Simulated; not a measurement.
# CH3BBrMg at 4 levels of theory: results, times and hardware

CH3BBrMg has 7 atoms, and is taken here as neutral and with spin multiplicity 2. A run at the CCSD(T)/def2-SVP level (93 basis functions) finished in 31 s, on 2 threads of an Arm Neoverse V1. Every run below took under a minute.

Neighbour distances include: Mg–Br 2.77 Å, B–Br 2.04 Å, Mg–C 2.27 Å, Mg–B 2.58 Å. Single points, computed with an electronic-structure code. Settings: unrestricted. Hardware for each run: 2 threads of an Arm Neoverse V1.
- PBE0 (def2-TZVPD, 193 functions; also forces): 11 s; energy −2838.55031 hartree, dipole 1.65 D
- MP2 (def2-TZVPP, 184 functions; 12 frozen orbitals): 7.8 s; energy −2837.11495 hartree, correlation energy −0.73914 hartree
- CCSD(T) (def2-SVP, 93 functions; 12 frozen orbitals): 31 s; energy −2836.44439 hartree, correlation energy −0.52639 hartree

No ratio to PBE0/def2-TZVPD is drawn for MP2/def2-TZVPP or CCSD(T)/def2-SVP, since the runs differ in settings.

Another geometry was used too. Neighbour distances include: Mg–Br 2.86 Å, B–Br 1.97 Å, Mg–C 2.38 Å, Mg–B 2.65 Å. Single point, computed with an electronic-structure code. Settings: def2-SVP (93 functions); unrestricted; no search from other starts. r²SCAN-D4 took 4.5 s on 2 threads of an Arm Neoverse V1. Result: energy −2838.50710 hartree.

The CCSD(T)/def2-SVP run was launched with `dft run input.yaml --threads 2 --pin off --max-ram 4350MiB --events-out events.jsonl --progress --plain --runs-dir runs`.

Each time is the wall time of a single run on a shared host, where other jobs can slow it. The times of the program are those of a development build of December 2026. Unless noted, its times include a search for a lower state from other starts. The results hold for the settings shown, and need not be converged.
